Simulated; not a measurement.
SiAsH3: results and run times by method

SiAsH3 has 5 atoms, and is taken here as neutral and with spin multiplicity 1. A run at the CCSDTQ/cc-pVDZ level (60 basis functions) took 20 s, on one NVIDIA H100 GPU and 2 threads of an AMD EPYC 7R13 (Zen 3). Every run below took under a minute.

Neighbour distances: Si–As 2.17 Å, As–H 1.71 Å, Si–H 1.49 to 1.70 Å. Single points, computed with an electronic-structure code.

Method    Basis                    Energy (hartree)  Correlation energy (hartree)  HOMO–LUMO gap (eV)  Dipole (D)  Wall time  Hardware                                            Notes
PBE       cc-pVDZ (60 functions)   −2526.57403       –                             1.16                –           1.5 s      1 thread, AMD EPYC 7R13 (Zen 3)
revPBE    cc-pVDZ (60 functions)   −2526.82995       –                             –                   –           1.6 s      1 thread, AMD EPYC 7R13 (Zen 3)
r²SCAN    cc-pVDZ (60 functions)   −2527.02418       –                             –                   1.76        2.0 s      1 thread, AMD EPYC 7R13 (Zen 3)                     also forces
HF        cc-pVDZ (60 functions)   −2524.77245       –                             –                   –           1.8 s      1 thread, AMD EPYC 7R13 (Zen 3)                     unrestricted
B3LYP     cc-pVDZ (60 functions)   −2527.12806       –                             –                   –           1.4 s      1 thread, AMD EPYC 7R13 (Zen 3)
PBE0      cc-pVDZ (60 functions)   −2526.66944       –                             3.01                1.76        1.7 s      1 thread, AMD EPYC 7R13 (Zen 3)                     also forces
ωB97M-V   cc-pVDZ (60 functions)   −2526.90921       –                             7.04                1.81        6.0 s      1 thread, AMD EPYC 7R13 (Zen 3)                     also forces
B2PLYP    cc-pVDZ (60 functions)   −2526.50918       –                             –                   –           1.9 s      1 thread, AMD EPYC 7R13 (Zen 3)                     19 frozen orbitals
RPA@PBE   cc-pVDZ (60 functions)   −2525.13310       −0.38844                      –                   –           2.7 s      1 thread, AMD EPYC 7R13 (Zen 3)                     19 frozen orbitals
CCSD(T)   cc-pVDZ (60 functions)   −2525.01890       −0.24646                      –                   –           2.6 s      1 thread, AMD EPYC 7R13 (Zen 3)                     19 frozen orbitals; also forces
CCSD(T)   cc-pVTZ (119 functions)  −2525.16518       −0.30210                      –                   –           17 s       1 thread, AMD EPYC 7R13 (Zen 3)                     19 frozen orbitals; also forces
BCCD(T)   cc-pVDZ (60 functions)   −2525.01894       −0.24650                      –                   –           1.5 s      1 thread, AMD EPYC 7R13 (Zen 3)                     19 frozen orbitals
CCSDT(Q)  cc-pVDZ (60 functions)   −2525.02055       −0.24810                      –                   –           9.0 s      1 thread, AMD EPYC 7R13 (Zen 3)                     19 frozen orbitals
CCSDTQ    cc-pVDZ (60 functions)   −2525.02057       −0.24812                      –                   –           20 s       1 × NVIDIA H100 + 2 threads, AMD EPYC 7R13 (Zen 3)  19 frozen orbitals

With matching settings and hardware, RPA@PBE/cc-pVDZ took about 1.7 times as long as PBE/cc-pVDZ, BCCD(T)/cc-pVDZ about as long and CCSDT(Q)/cc-pVDZ about 5.9 times. No ratio to PBE/cc-pVDZ is drawn for some of the others, since the runs differ in hardware or settings. CCSDTQ/cc-pVDZ lies 1.67 millihartree below CCSD(T)/cc-pVDZ.

The CCSDTQ/cc-pVDZ run was launched with:
    dft run in.yaml --threads 2 --pin off --events-out ev --progress --plain --max-ram 24576MiB --backend cuda --devices 0, --max-vram 18GiB

Each time is the wall time of a single run on a shared host, where other jobs can slow it. Other jobs may have used the GPU too. The program was a development build of December 2026, and later builds may differ in speed. Unless noted, its times include a search for a lower state from other starts. Results belong to these settings; their convergence is not shown here.
